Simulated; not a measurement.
Timings for FeN2H4: PBE, PBE0 and more

FeN2H4 has 7 atoms, and is taken here with a charge of −1 and with spin multiplicity 4, which need not be its ground state. A run at the PBE0-D4/def2-TZVPD level (158 basis functions) needed 19 s, on 2 threads of an Intel Xeon Platinum 8375C (Ice Lake), building on an earlier run. Every run below took under a minute.

Neighbour distances: Fe–N 1.85 Å, N–H 1.01 Å. Single points, run with an electronic-structure code. Settings: def2-TZVPD (158 functions); unrestricted; no search from other starts; started from an earlier run. Each one ran with 2 threads of an Intel Xeon Platinum 8375C (Ice Lake).

Method     Energy (hartree)  Wall time
PBE-D4     −1375.36671       11 s
r²SCAN-D4  −1375.64768       18 s
PBE0-D4    −1375.36801       19 s

No ratio to PBE-D4 is drawn for r²SCAN-D4 or PBE0-D4, because of a start from an earlier run. The highest filled level lies above zero in at least one run, where the extra charge is then held only by the finite basis. ⟨S²⟩ of the unrestricted determinant reaches 3.93, against 3.75 for a pure spin state.

The PBE0-D4 run was launched with:
    dft run in.yaml --threads 2 --pin off --events-out ev --progress --plain --max-ram 4352MiB

Times are wall-clock times, each measured once on a shared host, where other jobs can slow it. The program was a development build of December 2026, and later builds may differ in speed. The results hold for the settings shown, and need not be converged.
